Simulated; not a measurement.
# What r²SCAN and CCSD(T) cost for C5H7FN

C5H7FN (SMILES C=C[N+]1=CC(F)C1) has 14 atoms, and is taken here with a charge of +1 and with spin multiplicity 1. A run at the CCSD(T)/def2-SVP level (133 basis functions) finished in 26 s, on 4 threads of an Arm Neoverse V1.

Neighbour distances: C–F 1.35 Å, C–N 1.31 to 1.50 Å, C–C 1.35 to 1.57 Å, C–H 1.10 to 1.11 Å. Single points, run with an electronic-structure code. Each run used 4 threads of an Arm Neoverse V1.

| Method | Basis | Energy (hartree) | Correlation energy (hartree) | Wall time | Notes |
| --- | --- | --- | --- | --- | --- |
| MP2 | def2-TZVPP (315 functions) | −348.35925 | −1.23504 | 8.1 s | 7 frozen orbitals |
| CCSD(T) | def2-SVP (133 functions) | −347.81447 | −1.09127 | 26 s | 7 frozen orbitals |

No ratio is drawn from the two times, since the runs differ in settings.

Another geometry was used too. Neighbour distances: C–F 1.35 Å, C–N 1.29 to 1.46 Å, C–C 1.33 to 1.55 Å, C–H 1.08 to 1.10 Å. Single point, computed with an electronic-structure code. Settings: def2-SVP (133 functions); no search from other starts. r²SCAN-D4 took 1.9 s on 4 threads of an Arm Neoverse V1. Result: energy −348.54985 hartree.

The CCSD(T)/def2-SVP run was launched with `dft run input.yaml --threads 4 --pin off --max-ram 7830MiB --events-out events.jsonl --progress --plain --runs-dir runs`.

Each time is the wall time of a single run on a shared host, where other jobs can slow it. The times of the program are those of a development build of December 2026. Unless noted, its times include a search for a lower state from other starts. The results hold for the settings shown, and need not be converged.
